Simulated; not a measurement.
# How long does RPA@PBE take for B5N6?

B5N6 has 11 atoms, and is taken here with a charge of −1 and with spin multiplicity 1. A run at the RPA@PBE/def2-SVPD level (220 basis functions) took 9.5 s, on 4 threads of an Arm Neoverse V1, building on an earlier run. Every run below took under a minute.

Neighbour distances: N–N 1.51 Å, B–N 1.28 to 1.61 Å. Single points, computed with an electronic-structure code. Settings: no search from other starts; started from an earlier run. Hardware for each run: 4 threads of an Arm Neoverse V1.

| Method | Basis | Energy (hartree) | Correlation energy (hartree) | HOMO–LUMO gap (eV) | Wall time | Notes |
| --- | --- | --- | --- | --- | --- | --- |
| BLYP-D4 | def2-TZVPD (407 functions) | −453.12004 | – | 2.24 | 9.0 s |  |
| PBE-D4 | def2-TZVPD (407 functions) | −452.64247 | – | 2.37 | 9.5 s | also forces |
| r²SCAN-D4 | def2-TZVPD (407 functions) | −452.93828 | – | 2.89 | 15 s |  |
| HF | def2-TZVPD (407 functions) | −450.51762 | – | 7.64 | 9.0 s |  |
| BHLYP-D4 | def2-TZVPD (407 functions) | −452.95943 | – | 5.25 | 15 s |  |
| PBE0-D4 | def2-TZVPD (407 functions) | −452.64696 | – | 3.94 | 17 s |  |
| MP2 | def2-SVPD (220 functions) | −451.39784 | −1.36605 | – | 5.5 s | 11 frozen orbitals |
| RPA@PBE | def2-SVPD (220 functions) | −451.99665 | −2.06829 | – | 9.5 s | 11 frozen orbitals |

No ratio to PBE-D4/def2-TZVPD is drawn for the higher levels, since the runs differ in settings.

The RPA@PBE/def2-SVPD run was launched with `dft run in.yaml --threads 4 --pin off --events-out ev --progress --plain --max-ram 4787MiB`.

Each time is the wall time of a single run on a shared host, where other jobs can slow it. The times of the program are those of a development build of December 2026. The results hold for the settings shown, and need not be converged.
